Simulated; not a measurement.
# C3H2Ca: results and run times by method

C3H2Ca (SMILES C=[C]1[C][Ca]1) has 6 atoms, and is taken here as neutral and with spin multiplicity 3, which need not be its ground state. A run at the r²SCAN-D4/def2-SVP level (76 basis functions) took 5.7 s, on 1 thread of an Arm Neoverse V1. Every run below took under ten seconds.

Neighbour distances: Ca–C 2.32 to 2.55 Å, C–C 1.25 to 1.37 Å, C–H 1.08 Å. Single points, computed with an electronic-structure code. Settings: unrestricted. Each run used 1 thread of an Arm Neoverse V1.

| Method | Basis | Energy (hartree) | Wall time | Notes |
| --- | --- | --- | --- | --- |
| r²SCAN-D4 | def2-SVP (76 functions) | −792.69770 | 5.7 s | no search from other starts |
| HF | STO-3G (30 functions) | −783.18348 | 0.34 s |  |

No ratio is drawn from the two times, since the runs differ in settings. ⟨S²⟩ of the unrestricted determinant reaches 2.30, against 2.00 for a pure spin state.

The r²SCAN-D4/def2-SVP run was launched with `dft run input.yaml --threads 1 --pin off --max-ram 2610MiB --events-out events.jsonl --progress --plain --runs-dir runs`.

Times are wall-clock times, each measured once on a host shared with other jobs, which makes it rough. The program was a development build of December 2026, and later builds may differ in speed. Unless noted, its times include a search for a lower state from other starts. Results belong to these settings; their convergence is not shown here.
